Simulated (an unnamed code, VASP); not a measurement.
# PBEsol and r²SCAN for NaH

The system is a crystal of composition NaH. A relaxation of cell and atoms at the r²SCAN+rVV10 level (4 atoms, 10×10×10 k mesh) finished in 80 s in the unnamed code, on 2 threads of an AMD EPYC 7R13 (Zen 3).

Starting cell: 4 atoms, space group I4/mmm, edges of 7.530 Å, angles of 154.8°, 154.8° and 35.9°, 19.30 Å³ per atom. Relaxation of cell and atoms, computed with the unnamed code. Further output: fields on a grid. Settings: plane waves to 500 eV with PAW; a 10×10×10 k mesh; no spin polarisation. r²SCAN+rVV10 took 80 s on 2 threads of an AMD EPYC 7R13 (Zen 3). Result: relaxed volume 17.76 Å³/atom, gap 2.78 eV.

The cell is the same as at the start above. Single point with forces, stress and fields on a grid, computed with VASP 6.6.1. Settings: plane waves to 520 eV with PAW (H, Na_pv); a 10×10×10 k mesh; no spin polarisation; PBEsol. Result: gap 2.46 eV, pressure 0.0 GPa.

The r²SCAN+rVV10 run was launched with `dft run input.yaml --threads 2 --pin off --max-ram 29491MiB --backend cpu --events-out ev --progress --plain --runs-dir out`.

Each time is the wall time of a single run on a shared host, where other jobs can slow it. The unnamed code was a development build of December 2026, and later builds may differ in speed. Gaps are read on the k mesh, which can miss the band edges. The results hold for the settings shown, and need not be converged.
